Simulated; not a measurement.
# The cost of calculations on In15P15S

The system is a supercell of composition In15P15S with a charge of −2 per cell. A run at the HSE06 level (31 atoms, 1×1×1 shifted k mesh) took 31 s, on 8 threads of an Intel Xeon Platinum 8488C (Sapphire Rapids), building on an earlier run.

Cell: 31 atoms, edges of 10.233 Å, angles of 109.5°, 26.61 Å³ per atom. Single points with forces, computed with an electronic-structure code. Settings: a 1×1×1 shifted k mesh; no spin polarisation. Each one ran with 8 threads of an Intel Xeon Platinum 8488C (Sapphire Rapids).

| Method | Basis | Gap (eV) | Largest force (eV/Å) | Wall time | Notes |
| --- | --- | --- | --- | --- | --- |
| PBE | PAW (an earlier set), 550 eV | 1.59 | 0.017 | 5.1 s |  |
| r²SCAN | PAW (an earlier set), 500 eV | 1.90 | 0.235 | 5.5 s |  |
| HSE06 | PAW (an earlier set), 420 eV | – | 0.291 | 31 s | started from an earlier run; also populations and analysis of states |

No ratio to PBE is drawn for r²SCAN or HSE06, since the runs differ in settings. At one k point in this cell, the results of HSE06 may be off.

The HSE06 run was launched with `dft run input.yaml --threads 8 --pin off --max-ram 19783MiB --backend cpu --events-out ev --progress --plain --runs-dir out`.

Each time is the wall time of a single run on a shared host, where other jobs can slow it. The times of the program are those of a development build of December 2026. Gaps lie between the cell's highest filled and lowest empty level on the k mesh. The 1×1×1 mesh is coarse, and a denser one would cost more. The results hold for the settings shown, and need not be converged.
